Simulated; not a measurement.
BSi2ClF at 2 levels of theory: results, times and hardware

BSi2ClF (SMILES F[Si]B([Si])Cl) has 5 atoms, and is taken here as neutral and with spin multiplicity 2. A run at the r²SCAN-D4/def2-SVP level (82 basis functions) finished in 6.0 s, on 1 thread of an Intel Xeon Platinum 8488C (Sapphire Rapids).

Neighbour distances: Si–F 1.69 Å, B–Cl 1.84 Å, B–Si 1.88 to 1.89 Å. Single points, run with an electronic-structure code. Settings: unrestricted. Each one ran with 1 thread of an Intel Xeon Platinum 8488C (Sapphire Rapids).

Method     Basis                    Energy (hartree)  Wall time  Notes
r²SCAN-D4  def2-SVP (82 functions)  −1163.26104       6.0 s      no search from other starts
HF         STO-3G (37 functions)    −1148.09802       2.9 s

No cost ratio is given, since the runs differ in settings. ⟨S²⟩ of the unrestricted determinant reaches 1.22, against 0.75 for a pure spin state.

The r²SCAN-D4/def2-SVP run was launched with:
    dft run input.yaml --threads 1 --pin off --max-ram 2610MiB --events-out events.jsonl --progress --plain --runs-dir runs

Times are wall-clock times, each measured once on a host shared with other jobs, which makes it rough. The times of the program are those of a development build of December 2026. Unless noted, its times include a search for a lower state from other starts. The results hold for the settings shown, and need not be converged.
